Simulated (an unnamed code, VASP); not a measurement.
# The cost of calculations on Sr2WRuO6

The system is a crystal of composition Sr2WRuO6. A run at the r²SCAN level (10 atoms, 4×4×4 k mesh) finished in 12 s in the unnamed code, on 1 thread of an Arm Neoverse V1.

Starting cell: 10 atoms, space group Fm-3m, edges of 5.707 Å, angles of 60°, 13.15 Å³ per atom. Relaxation of the atoms, computed with VASP 6.6.1. Further output: populations. Settings: plane waves to 520 eV with PAW (O, Ru_pv, Sr_sv, W_sv); a 5×5×5 k mesh; spin-polarised; PBE+U (U = 2.64 eV on Ru, 1.66 eV on W). Result: gap 1.49 eV.

A busy host probably lengthened the run of PBE+U.

Another cell: 10 atoms, space group Fm-3m, edges of 5.667 Å, angles of 60°, 12.87 Å³ per atom. Single point with forces and stress, computed with the unnamed code. Settings: plane waves to 500 eV with PAW; a 4×4×4 k mesh; no spin polarisation. r²SCAN took 12 s on 1 thread of an Arm Neoverse V1. Result: gap 0.50 eV, pressure −8.7 GPa, largest force 2.334 eV/Å.

The forces show that the atoms are well away from equilibrium.

The r²SCAN run was launched with `dft run input.yaml --threads 1 --pin off --max-ram 2560MiB --backend cpu --events-out ev --progress --plain --runs-dir out`.

Times are wall-clock times, each measured once on a host shared with other jobs, which makes it rough. The times of the unnamed code are those of a development build of December 2026. Gaps are read on the k mesh, which can miss the band edges. Results belong to these settings; their convergence is not shown here.
